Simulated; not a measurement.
# The cost of calculations on AlSi2H2Te

AlSi2H2Te (SMILES [SiH2]=[Si][Al+][Te-]) has 6 atoms, and is taken here as neutral and with spin multiplicity 2. A run at the r²SCAN-D4/def2-SVP level (90 basis functions) finished in 5.4 s, on 2 threads of an Arm Neoverse V2. Every run below took under ten seconds.

Neighbour distances: Al–Te 2.44 Å, Si–Si 2.27 Å, Al–Si 2.40 Å, Si–H 1.49 Å. Single points, run with an electronic-structure code. Settings: unrestricted. Hardware for each run: 2 threads of an Arm Neoverse V2.

| Method | Basis | Energy (hartree) | Wall time | Notes |
| --- | --- | --- | --- | --- |
| r²SCAN-D4 | def2-SVP (90 functions) | −1090.36778 | 5.4 s | no search from other starts; core potential |
| HF | STO-3G (56 functions) | −7358.41920 | 5.7 s |  |

No cost ratio is given, since the runs differ in settings.

The r²SCAN-D4/def2-SVP run was launched with `dft run input.yaml --threads 2 --pin off --max-ram 4350MiB --events-out events.jsonl --progress --plain --runs-dir runs`.

Each time is the wall time of a single run on a host shared with other jobs, which makes it rough. The times of the program are those of a development build of December 2026. Unless noted, its times include a search for a lower state from other starts. Results belong to these settings; their convergence is not shown here.
